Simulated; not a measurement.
# The cost of calculations on W2CoB2

The system is a crystal of composition W2CoB2. A relaxation of cell and atoms at the r²SCAN level (5 atoms, 8×8×8 k mesh) needed 1.9 min, on 1 thread of an Arm Neoverse V2. Every run below took under five minutes.

Starting cell: 5 atoms, space group Immm, edges of 4.499 Å, angles of 138.7°, 119° and 76.3°, 10.26 Å³ per atom. Relaxations of cell and atoms, run with an electronic-structure code. Settings: an 8×8×8 k mesh; no spin polarisation.

| Method | Basis | Relaxed volume (Å³/atom) | Gap (eV) | Wall time | Hardware |
| --- | --- | --- | --- | --- | --- |
| PBE | PAW, 420 eV | 10.33 | none | 22 s | 2 threads, Intel Xeon at 2.8 GHz (Skylake/Cascade Lake) |
| PBEsol | PAW, 420 eV | 10.09 | none | 56 s | 1 thread, Arm Neoverse V1 |
| r²SCAN | PAW, 500 eV | 10.16 | none | 1.9 min | 1 thread, Arm Neoverse V2 |

No ratio to PBE is drawn for r²SCAN, since the runs differ in hardware and settings.

The r²SCAN run was launched with `dft run input.yaml --threads 1 --pin off --max-ram 2560MiB --backend cpu --events-out ev --progress --plain --runs-dir out`.

Times are wall-clock times, each measured once on a host shared with other jobs, which makes it rough. The program was a development build of December 2026, and later builds may differ in speed. The results hold for the settings shown, and need not be converged.
